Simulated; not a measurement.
Timings for C2H4FIn: r²SCAN and PBE0

C2H4FIn (SMILES FC[CH2][In]) has 8 atoms, and is taken here as neutral and with spin multiplicity 3, which need not be its ground state. A run at the PBE0/def2-TZVPD level (206 basis functions) took 30 s, on 1 thread of an Arm Neoverse V1. Every run below took under a minute.

Neighbour distances: In–C 2.36 Å, C–F 1.45 Å, C–C 1.49 Å, C–H 1.10 Å. Single point, computed with an electronic-structure code. Settings: def2-TZVPD (206 functions); unrestricted; core potential. PBE0 took 30 s on 1 thread of an Arm Neoverse V1. Result: energy −368.39087 hartree.

Another geometry was used too. Neighbour distances: In–C 2.41 Å, C–F 1.48 Å, C–C 1.50 Å, C–H 1.09 to 1.10 Å. Single point, run with an electronic-structure code. Settings: def2-SVP (88 functions); unrestricted; no search from other starts; core potential. r²SCAN-D4 took 6.9 s on 1 thread of an Arm Neoverse V1. Result: energy −368.34112 hartree.

The PBE0/def2-TZVPD run was launched with:
    dft run input.yaml --threads 1 --pin off --max-ram 2610MiB --events-out events.jsonl --progress --plain --runs-dir runs

Times are wall-clock times, each measured once on a shared host, where other jobs can slow it. The times of the program are those of a development build of December 2026. Unless noted, its times include a search for a lower state from other starts. The results hold for the settings shown, and need not be converged.
